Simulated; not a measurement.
C5H6ClNO: results and run times by method

C5H6ClNO (SMILES Cc1nc(C)c(Cl)o1) has 14 atoms, and is taken here as neutral and with spin multiplicity 1. A run at the CCSD(T)/def2-SVP level (146 basis functions) finished in 33 s, on 4 threads of an Arm Neoverse V1. Every run below took under a minute.

Neighbour distances include: C–Cl 1.71 Å, C–O 1.37 Å, C–N 1.31 to 1.39 Å, C–C 1.38 to 1.49 Å. Single points, computed with an electronic-structure code. Each run used 4 threads of an Arm Neoverse V1.

Method   Basis                       Energy (hartree)  Correlation energy (hartree)  Wall time  Notes
MP2      def2-TZVPP (343 functions)  −783.19496        −1.43388                      11 s       12 frozen orbitals
CCSD(T)  def2-SVP (146 functions)    −782.48220        −1.24592                      33 s       12 frozen orbitals

No ratio is drawn from the two times, since the runs differ in settings.

Another geometry was used too. Neighbour distances include: C–Cl 1.70 Å, C–O 1.35 to 1.36 Å, C–N 1.29 to 1.37 Å, C–C 1.36 to 1.48 Å. Single point, computed with an electronic-structure code. Settings: def2-SVP (146 functions); no search from other starts. r²SCAN-D4 took 2.2 s on 4 threads of an Arm Neoverse V1. Result: energy −783.72129 hartree.

The CCSD(T)/def2-SVP run was launched with:
    dft run input.yaml --threads 4 --pin off --max-ram 7830MiB --events-out events.jsonl --progress --plain --runs-dir runs

Each time is the wall time of a single run on a host shared with other jobs, which makes it rough. The times of the program are those of a development build of December 2026. Unless noted, its times include a search for a lower state from other starts. Results belong to these settings; their convergence is not shown here.
